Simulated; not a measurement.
# Timings for Ge3O4: PBE, PBE-QIDH and more

Ge3O4 has 7 atoms, and is taken here as neutral and with spin multiplicity 1. A run at the PBE-QIDH/def2-TZVP level (268 basis functions) needed 4.8 s, on 4 threads of an AMD EPYC 9R45 (Zen 5), building on an earlier run. Every run below took under ten seconds.

Neighbour distances: Ge–Ge 2.78 Å, Ge–O 1.75 to 1.97 Å. Single points, computed with an electronic-structure code. Settings: def2-TZVP (268 functions); no search from other starts. Each run used 4 threads of an AMD EPYC 9R45 (Zen 5).

| Method | Energy (hartree) | HOMO–LUMO gap (eV) | Wall time | Notes |
| --- | --- | --- | --- | --- |
| PBE-D4 | −6530.93814 | 0.79 | 1.3 s | started from an earlier run |
| PBE0-D4 | −6531.05344 | 2.73 | 2.9 s |  |
| PBE-QIDH | −6530.01546 | – | 4.8 s | 31 frozen orbitals; started from an earlier run |

No ratio to PBE-D4 is drawn for PBE0-D4 or PBE-QIDH, because of different settings or a start from an earlier run.

The PBE-QIDH run was launched with `dft run in.yaml --threads 4 --pin off --events-out ev --progress --plain --max-ram 4787MiB`.

Each time is the wall time of a single run on a host shared with other jobs, which makes it rough. The program was a development build of December 2026, and later builds may differ in speed. Results belong to these settings; their convergence is not shown here.
